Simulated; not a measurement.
# Timings for CH6AlSSi: PBE0, CCSD(T) and more

CH6AlSSi has 10 atoms, and is taken here with a charge of +1 and with spin multiplicity 1. A run at the CCSD(T)/def2-SVP level (98 basis functions) took 3.9 s, on 2 threads of an Arm Neoverse V1. Every run below took under ten seconds.

Neighbour distances include: Si–S 2.18 Å, Al–S 2.13 Å, Al–Si 2.64 Å, Si–C 1.85 Å. Single points, run with an electronic-structure code. Each run used 2 threads of an Arm Neoverse V1.

| Method | Basis | Energy (hartree) | Correlation energy (hartree) | HOMO–LUMO gap (eV) | Wall time | Notes |
| --- | --- | --- | --- | --- | --- | --- |
| PBE0 | def2-TZVPD (223 functions) | −971.24725 | – | 6.24 | 8.4 s | also forces |
| MP2 | def2-TZVPP (241 functions) | −970.14675 | −0.53475 | – | 5.7 s | 16 frozen orbitals |
| CCSD(T) | def2-SVP (98 functions) | −969.73098 | −0.49397 | – | 3.9 s | 16 frozen orbitals |

No ratio to PBE0/def2-TZVPD is drawn for MP2/def2-TZVPP or CCSD(T)/def2-SVP, since the runs differ in settings.

The CCSD(T)/def2-SVP run was launched with `dft run input.yaml --threads 2 --pin off --max-ram 4350MiB --events-out events.jsonl --progress --plain --runs-dir runs`.

Each time is the wall time of a single run on a host shared with other jobs, which makes it rough. The program was a development build of December 2026, and later builds may differ in speed. Unless noted, its times include a search for a lower state from other starts. Results belong to these settings; their convergence is not shown here.
